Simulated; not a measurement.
# RbAu at 2 levels of theory: results, times and hardware

The system is a crystal of composition RbAu. A run at the HSE06 level (2 atoms, 6×6×6 k mesh) took 12 min, on 1 thread of an Arm Neoverse V2.

Cell: 2 atoms, space group Pm-3m, edges of 4.195, 4.195 and 4.192 Å, angles of 90°, 36.88 Å³ per atom. Single points, computed with an electronic-structure code. Settings: plane waves to 420 eV with PAW; no spin polarisation. Hardware for each run: 1 thread of an Arm Neoverse V2.
- PBE (8×8×10 mesh; started from an earlier run; also analysis of states): 6.4 s; gap 0.40 eV
- HSE06 (6×6×6 mesh; also forces, stress, bands on a path, DOS, populations and fields on a grid): 12 min; gap 0.51 eV, pressure 0.1 GPa

No ratio is drawn from the two times, since the runs differ in settings.

The HSE06 run was launched with `dft run input.yaml --threads 1 --pin off --max-ram 2560MiB --backend cpu --events-out ev --progress --plain --runs-dir out`.

Each time is the wall time of a single run on a shared host, where other jobs can slow it. The program was a development build of December 2026, and later builds may differ in speed. Gaps are read on the k mesh, which can miss the band edges. The results hold for the settings shown, and need not be converged.
